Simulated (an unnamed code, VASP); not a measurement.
How long does r²SCAN take for TiTaN3?

The system is a crystal of composition TiTaN3. A relaxation of cell and atoms at the r²SCAN+rVV10 level (10 atoms, 6×6×6 k mesh) took 2.4 h in VASP, with 1 MPI rank on an AMD EPYC (Zen 5).

Starting cell: 10 atoms, space group R-3, edges of 5.557 Å, angles of 55.5°, 10.88 Å³ per atom. Relaxation of cell and atoms, run with VASP 6.6.1. Settings: plane waves to 660 eV with PAW (N, Ta_pv, Ti_sv); a 6×6×6 k mesh; no spin polarisation. r²SCAN+rVV10 took 2.4 h with 1 MPI rank on an AMD EPYC (Zen 5). Result: relaxed volume 11.02 Å³/atom, gap 1.48 eV.

The time of r²SCAN+rVV10 includes a first relaxation with PBE, which took 37 min.

Starting cell: 10 atoms, space group R-3, edges of 5.905 Å, angles of 53°, 12.18 Å³ per atom. Relaxation of cell and atoms, computed with the unnamed code. Further output: fields on a grid. Settings: plane waves to 420 eV with PAW; a 6×6×6 k mesh; no spin polarisation; PBEsol. Result: relaxed volume 10.88 Å³/atom, gap 1.14 eV.

Each step of the r²SCAN+rVV10 run was launched with:
    mpirun -np 1 vasp_std > vasp.out

Each time is the wall time of a single run on a host shared with other jobs, which makes it rough. The unnamed code was a development build of December 2026. Gaps are read on the k mesh, which can miss the band edges. The results hold for the settings shown, and need not be converged.
